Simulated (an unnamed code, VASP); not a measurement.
# The cost of calculations on YZrO3

The system is a crystal of composition YZrO3. A run at the r²SCAN+U level (5 atoms, 9×9×9 k mesh) took 2.8 min in VASP, with 1 MPI rank on an Intel Xeon 6975P-C (Granite Rapids).

Starting cell: 5 atoms, space group P4/mmm, edges of 3.763, 3.763 and 3.914 Å, angles of 90°, 11.08 Å³ per atom. Relaxation of cell and atoms, computed with the unnamed code. Settings: plane waves to 420 eV with PAW; a 4×4×4 k mesh; no spin polarisation; PBE. Result: relaxed volume 14.07 Å³/atom, no gap.

Another cell: 5 atoms, space group Pm-3m, edges of 3.961 Å, angles of 90°, 12.43 Å³ per atom. Single point with fields on a grid, computed with VASP 6.6.1. Settings: plane waves to 660 eV with PAW (O, Y_sv, Zr_sv); a 9×9×9 k mesh; no spin polarisation. r²SCAN+U (U = 3.9 eV on Y, 2.53 eV on O) took 2.8 min with 1 MPI rank on an Intel Xeon 6975P-C (Granite Rapids). Result: no gap, pressure 26.3 GPa.

The time of r²SCAN+U includes a first step with PBE, which took 45 s.

Each step of the r²SCAN+U run was launched with `mpirun -np 1 vasp_std > vasp.out`.

Times are wall-clock times, each measured once on a shared host, where other jobs can slow it. The results hold for the settings shown, and need not be converged.
